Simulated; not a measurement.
# What r²SCAN and CCSD(T) cost for C5H5BFN

C5H5BFN (SMILES Bc1ccc(F)nc1) has 13 atoms, and is taken here as neutral and with spin multiplicity 1. A run at the CCSD(T)/def2-SVP level (137 basis functions) took 17 s, on 2 threads of an Intel Xeon 6975P-C (Granite Rapids). Every run below took under a minute.

Neighbour distances include: C–F 1.33 Å, C–N 1.31 to 1.33 Å, C–C 1.39 to 1.42 Å, B–C 1.54 Å. Single points, computed with an electronic-structure code. Hardware for each run: 2 threads of an Intel Xeon 6975P-C (Granite Rapids).

| Method | Basis | Energy (hartree) | Correlation energy (hartree) | HOMO–LUMO gap (eV) | Dipole (D) | Wall time | Notes |
| --- | --- | --- | --- | --- | --- | --- | --- |
| PBE0 | def2-SVPD (203 functions) | −372.28891 | – | 5.68 | 2.19 | 5.1 s | also forces |
| MP2 | def2-TZVPP (318 functions) | −372.26385 | −1.30939 | – | – | 9.3 s | 8 frozen orbitals |
| CCSD(T) | def2-SVP (137 functions) | −371.67160 | −1.14257 | – | – | 17 s | 8 frozen orbitals |

No ratio to PBE0/def2-SVPD is drawn for MP2/def2-TZVPP or CCSD(T)/def2-SVP, since the runs differ in settings.

Another geometry was used too. Neighbour distances include: C–F 1.34 Å, C–N 1.31 to 1.32 Å, C–C 1.38 to 1.41 Å, B–C 1.55 Å. Single point, run with an electronic-structure code. Settings: def2-SVP (137 functions); no search from other starts. r²SCAN-D4 took 1.6 s on 2 threads of an Intel Xeon 6975P-C (Granite Rapids). Result: energy −372.48435 hartree, HOMO–LUMO gap 3.93 eV.

The CCSD(T)/def2-SVP run was launched with `dft run input.yaml --threads 2 --pin off --max-ram 5220MiB --events-out events.jsonl --progress --plain --runs-dir runs`.

Each time is the wall time of a single run on a shared host, where other jobs can slow it. The program was a development build of December 2026, and later builds may differ in speed. Unless noted, its times include a search for a lower state from other starts. The results hold for the settings shown, and need not be converged.
